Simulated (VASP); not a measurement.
# Na16S7F: results and run times by method

The system is a supercell of composition Na16S7F. A run at the r²SCAN level (24 atoms, 3×3×3 k mesh) needed 4.6 min in VASP, on one NVIDIA H100 GPU and 4 MPI ranks on an AMD EPYC 7R13 (Zen 3).

Cell: 24 atoms, edges of 9.259 Å, angles of 60°, 23.39 Å³ per atom. Single points with forces, stress and populations, computed with VASP 6.6.1. Settings: a 3×3×3 k mesh; spin-polarised.

| Method | Basis | Gap (eV) | Pressure (GPa) | Largest force (eV/Å) | Net moment (μB) | Wall time | Hardware | Notes |
| --- | --- | --- | --- | --- | --- | --- | --- | --- |
| PBE | PAW (F, Na_pv, S), 520 eV | none | 0.2 | 0.018 | 0.10 | 28 min | 1 MPI rank, Intel Xeon Platinum 8259CL (Cascade Lake) |  |
| r²SCAN | PAW (F, Na_pv, S), 580 eV | none | −0.7 | 0.035 | 0.09 | 4.6 min | 1 × NVIDIA H100 + 4 MPI ranks, AMD EPYC 7R13 (Zen 3) | also field gradients |

No cost ratio is given, since the runs differ in hardware and settings. The time of r²SCAN includes a first step with PBE, which took 99 s. A busy host probably lengthened the run of r²SCAN.

Each step of the r²SCAN run was launched with `mpirun -np 4 vasp_std > vasp.out`.

Times are wall-clock times, each measured once on a host shared with other jobs, which makes it rough. Other jobs may have used the GPU too. The results hold for the settings shown, and need not be converged.
